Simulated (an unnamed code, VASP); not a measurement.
# Timings for Ga3BAs4: HSE06

The system is a periodic cell of composition Ga3BAs4. A run at the HSE06 level (64 atoms, 1×1×1 shifted k mesh) took 53 s in the unnamed code, on one NVIDIA GB300 GPU and 8 threads of an Arm Neoverse V2.

Cell: 64 atoms, space group P1, edges of 10.868 Å, angles of 90°, 20.06 Å³ per atom. Single point with forces, populations and analysis of states, run with the unnamed code. Settings: plane waves to 420 eV with PAW; a 1×1×1 shifted k mesh; no spin polarisation; symmetry off. HSE06 took 53 s on one NVIDIA GB300 GPU and 8 threads of an Arm Neoverse V2. Result: gap 2.11 eV, largest force 0.089 eV/Å.

The cell is the same as above. Single point with forces and stress, computed with VASP 6.6.1. Settings: plane waves to 560 eV with PAW (As, B, Ga_d); a 1×1×1 shifted k mesh; no spin polarisation; symmetry off. PBEsol result: gap 1.25 eV, pressure 0.2 GPa, largest force 0.065 eV/Å.

The HSE06 run was launched with `dft run in.yaml --threads 8 --pin off --max-ram 118750MiB --runs-dir r --events-out ev --progress --plain --backend cuda --devices 0,`.

Each time is the wall time of a single run on a shared host, where other jobs can slow it. Other jobs may have used the GPU too. The unnamed code was a development build of December 2026, and later builds may differ in speed. Gaps are read on the k mesh, which can miss the band edges. The results hold for the settings shown, and need not be converged.
